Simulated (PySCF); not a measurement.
# What PBE and PBE0 cost for HIBr

HIBr (SMILES Br[IH+]) has 3 atoms, and is taken here with a charge of +1 and with spin multiplicity 1. A run at the PBE0-D3(BJ)/def2-QZVPPD level (222 basis functions) took 11 s in PySCF, on 1 thread of an Arm Neoverse N1. Every run below took under a minute.

Neighbour distances: I–Br 2.46 Å, I–H 1.64 Å. Single points, computed with PySCF 2.14.0 (with in-house routines). Settings: density fitting; core potential. Each run used 1 thread of an Arm Neoverse N1.

| Method | Basis | Energy (hartree) | HOMO–LUMO gap (eV) | Wall time |
| --- | --- | --- | --- | --- |
| OPBE | def2-TZVP (104 functions) | −2873.28514 | 2.07 | 8.0 s |
| PBE-D3(BJ) | def2-TZVP (104 functions) | −2871.72361 | 1.96 | 7.9 s |
| r²SCAN-D3(BJ) | def2-TZVP (104 functions) | −2872.21347 | 2.29 | 10 s |
| HF | def2-TZVP (104 functions) | −2869.31870 | 10.43 | 1.3 s |
| B3LYP-D3(BJ) | def2-TZVP (104 functions) | −2872.24363 | 3.59 | 3.4 s |
| HSE06 | def2-TZVP (104 functions) | −2871.81024 | 3.29 | 9.2 s |
| PBE0-D3(BJ) | def2-TZVP (104 functions) | −2871.83140 | 4.08 | 3.2 s |
| PBE0-D3(BJ) | def2-QZVPPD (222 functions) | −2871.88767 | 4.10 | 11 s |

At the same numerical settings on the same kind of machine, PBE0-D3(BJ)/def2-TZVP took about 0.40 times as long as PBE-D3(BJ)/def2-TZVP. A ratio under one can come from fewer iterations or a quieter host. No ratio to PBE-D3(BJ)/def2-TZVP is drawn for r²SCAN-D3(BJ)/def2-TZVP or PBE0-D3(BJ)/def2-QZVPPD, since the runs differ in settings.

Times are wall-clock times, each measured once on a host shared with other jobs, which makes it rough. Results belong to these settings; their convergence is not shown here.
